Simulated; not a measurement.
How long does r²SCAN take for ZrNi2In?

The system is a crystal of composition ZrNi2In. A relaxation of cell and atoms at the r²SCAN level (4 atoms, 12×12×12 k mesh) took 2.5 min, on 1 thread of an Arm Neoverse V1.

Starting cell: 4 atoms, space group Fm-3m, edges of 4.471 Å, angles of 60°, 15.80 Å³ per atom. Relaxation of cell and atoms, run with an electronic-structure code. Settings: plane waves to 500 eV with PAW; a 12×12×12 k mesh; no spin polarisation. r²SCAN took 2.5 min on 1 thread of an Arm Neoverse V1. Result: relaxed volume 15.40 Å³/atom, no gap.

Starting cell: 4 atoms, space group Fm-3m, edges of 4.433 Å, angles of 60°, 15.40 Å³ per atom. Relaxation of cell and atoms, run with an electronic-structure code. Settings: plane waves to 420 eV with PAW; a 6×6×6 k mesh; no spin polarisation. PBE took 12 s on 1 thread of an Arm Neoverse V1. Result: relaxed volume 15.80 Å³/atom, no gap.

The r²SCAN run was launched with:
    dft run input.yaml --threads 1 --pin off --max-ram 2560MiB --backend cpu --events-out ev --progress --plain --runs-dir out

Times are wall-clock times, each measured once on a host shared with other jobs, which makes it rough. The times of the program are those of a development build of December 2026. The results hold for the settings shown, and need not be converged.
